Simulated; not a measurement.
# C2H4Al: results and run times by method

C2H4Al has 7 atoms, and is taken here as neutral and with spin multiplicity 2. A run at the CCSD(T)/def2-TZVPP level (160 basis functions) needed 52 s, on 2 threads of an Arm Neoverse V1. Every run below took under a minute.

Neighbour distances: Al–C 1.83 Å, C–H 1.09 Å. Single points, computed with an electronic-structure code. Settings: def2-TZVPP (160 functions); unrestricted. Each one ran with 2 threads of an Arm Neoverse V1.
- PBE-D4: 6.0 s; energy −320.71180 hartree
- r²SCAN-D4: 7.0 s; energy −320.88037 hartree
- B3LYP-D4: 2.9 s; energy −320.98919 hartree
- PBE0-D4: 3.7 s; energy −320.73867 hartree
- ωB97M-V: 23 s; energy −320.88237 hartree
- CCSD(T) (7 frozen orbitals): 52 s; energy −320.33019 hartree, correlation energy −0.43565 hartree

No ratio to PBE-D4 is drawn for the higher levels, because of different settings or searches for a lower state. ⟨S²⟩ of the unrestricted determinant reaches 1.09, against 0.75 for a pure spin state. The T1 diagnostic reaches 0.045, so coupled cluster is less dependable here than usual.

The CCSD(T) run was launched with `dft run in.yaml --threads 2 --pin off --events-out ev --progress --plain --max-ram 4352MiB`.

Each time is the wall time of a single run on a host shared with other jobs, which makes it rough. The times of the program are those of a development build of December 2026. Unless noted, its times include a search for a lower state from other starts. The results hold for the settings shown, and need not be converged.
